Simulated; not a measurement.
# What LDA and CCSD(T) cost for C2H7BrSi

C2H7BrSi (SMILES C[SiH2]CBr) has 11 atoms, and is taken here as neutral and with spin multiplicity 1. A run at the CCSD(T)/def2-TZVPP level (250 basis functions) took 45 s, on 4 threads of an Intel Xeon 6975P-C (Granite Rapids).

Neighbour distances: C–Br 1.95 Å, Si–C 1.86 to 1.88 Å, Si–H 1.49 Å, C–H 1.09 Å. Single points, computed with an electronic-structure code. Hardware for each run: 4 threads of an Intel Xeon 6975P-C (Granite Rapids).

| Method | Basis | Energy (hartree) | Correlation energy (hartree) | HOMO–LUMO gap (eV) | Dipole (D) | Wall time | Notes |
| --- | --- | --- | --- | --- | --- | --- | --- |
| LDA | def2-TZVPP (250 functions) | −2938.62372 | – | 5.10 | – | 0.85 s |  |
| revPBE-D4 | def2-TZVPP (250 functions) | −2943.84201 | – | 5.22 | – | 1.2 s |  |
| B97M-V | def2-TZVPP (250 functions) | −2943.59180 | – | 5.85 | – | 4.5 s |  |
| r²SCAN-D4 | def2-TZVPP (250 functions) | −2944.03430 | – | 5.73 | 1.59 | 2.7 s | also forces |
| CAM-B3LYP-D4 | def2-TZVPP (250 functions) | −2944.21532 | – | 9.84 | – | 2.3 s |  |
| HSE06-D4 | def2-TZVPP (250 functions) | −2943.60357 | – | 6.64 | – | 2.3 s |  |
| PBE0-D4 | def2-TZVPP (250 functions) | −2943.61164 | – | 7.43 | – | 1.9 s |  |
| PBE-QIDH | def2-TZVPP (250 functions) | −2943.20180 | – | – | – | 3.6 s | 16 frozen orbitals |
| MP2 | def2-QZVPP (483 functions) | −2942.38632 | −1.10879 | – | – | 15 s | 16 frozen orbitals |
| RPA@PBE | def2-TZVPP (250 functions) | −2942.43097 | −1.26599 | – | – | 3.7 s | 16 frozen orbitals |
| CCSD(T) | def2-TZVPP (250 functions) | −2942.05141 | −0.83612 | – | – | 45 s | 16 frozen orbitals |

On like hardware and at like settings, PBE-QIDH/def2-TZVPP took about 2.8 times as long as revPBE-D4/def2-TZVPP, RPA@PBE/def2-TZVPP about 3.0 times and CCSD(T)/def2-TZVPP about 36 times. No ratio to revPBE-D4/def2-TZVPP is drawn for r²SCAN-D4/def2-TZVPP or MP2/def2-QZVPP, since the runs differ in settings.

The CCSD(T)/def2-TZVPP run was launched with `dft run in.yaml --threads 4 --pin off --events-out ev --progress --plain --max-ram 10444MiB`.

Each time is the wall time of a single run on a shared host, where other jobs can slow it. The times of the program are those of a development build of December 2026. Unless noted, its times include a search for a lower state from other starts. Results belong to these settings; their convergence is not shown here.
